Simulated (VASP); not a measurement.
# How long does HSE06 take for ZrO?

The system is ZrO in a periodic box. A run at the HSE06-D3(BJ) level (2 atoms, 1×1×1 k mesh) needed 5.9 min in VASP, with 1 MPI rank on an Intel Xeon Platinum 8375C (Ice Lake).

Cell: 2 atoms, edges of 9.000, 9.000 and 11.000 Å, angles of 90°. Single points with forces and stress, computed with VASP 6.6.1. Settings: a 1×1×1 k mesh; no spin polarisation. Each one ran with 1 MPI rank on an Intel Xeon Platinum 8375C (Ice Lake).
- PBE (plane waves to 520 eV with PAW (O, Zr_sv)): 2.1 min; gap 0.23 eV, largest force 0.520 eV/Å
- HSE06-D3(BJ) (plane waves to 400 eV with PAW (O_s, Zr_sv); PRECFOCK = Fast; also fields on a grid): 5.9 min; gap 1.35 eV, largest force 0.231 eV/Å

No cost ratio is given, since the runs differ in settings. The time of HSE06-D3(BJ) includes a first step with PBE, which took 58 s.

Each step of the HSE06-D3(BJ) run was launched with `mpirun -np 1 vasp_gam > vasp.out`.

Each time is the wall time of a single run on a shared host, where other jobs can slow it. Gaps lie between the cell's highest filled and lowest empty level on the k mesh. The results hold for the settings shown, and need not be converged.
